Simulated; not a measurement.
The cost of calculations on C4H6N2Si

C4H6N2Si (SMILES [SiH3]c1ccncn1) has 13 atoms, and is taken here as neutral and with spin multiplicity 1. A run at the CCSD(T)/def2-SVP level (132 basis functions) needed 28 s, on 2 threads of an Intel Xeon Platinum 8259CL (Cascade Lake).

Neighbour distances include: Si–C 1.90 Å, C–N 1.33 to 1.35 Å, C–C 1.40 Å, Si–H 1.49 Å. Single points, run with an electronic-structure code. Hardware for each run: 2 threads of an Intel Xeon Platinum 8259CL (Cascade Lake).

Method   Basis                       Energy (hartree)  Correlation energy (hartree)  Wall time  Notes
MP2      def2-TZVPP (312 functions)  −554.02629        −1.13677                      18 s       11 frozen orbitals
CCSD(T)  def2-SVP (132 functions)    −553.50908        −1.01747                      28 s       11 frozen orbitals

No ratio is drawn from the two times, since the runs differ in settings.

Another geometry was used too. Neighbour distances include: Si–C 1.90 Å, C–N 1.32 to 1.33 Å, C–C 1.39 Å, Si–H 1.46 to 1.47 Å. Single point, run with an electronic-structure code. Settings: def2-SVP (132 functions); no search from other starts. r²SCAN-D4 took 3.0 s on 2 threads of an Intel Xeon Platinum 8259CL (Cascade Lake). Result: energy −554.54522 hartree, HOMO–LUMO gap 3.62 eV.

The CCSD(T)/def2-SVP run was launched with:
    dft run input.yaml --threads 2 --pin off --max-ram 5220MiB --events-out events.jsonl --progress --plain --runs-dir runs

Times are wall-clock times, each measured once on a host shared with other jobs, which makes it rough. The program was a development build of December 2026, and later builds may differ in speed. Unless noted, its times include a search for a lower state from other starts. The results hold for the settings shown, and need not be converged.
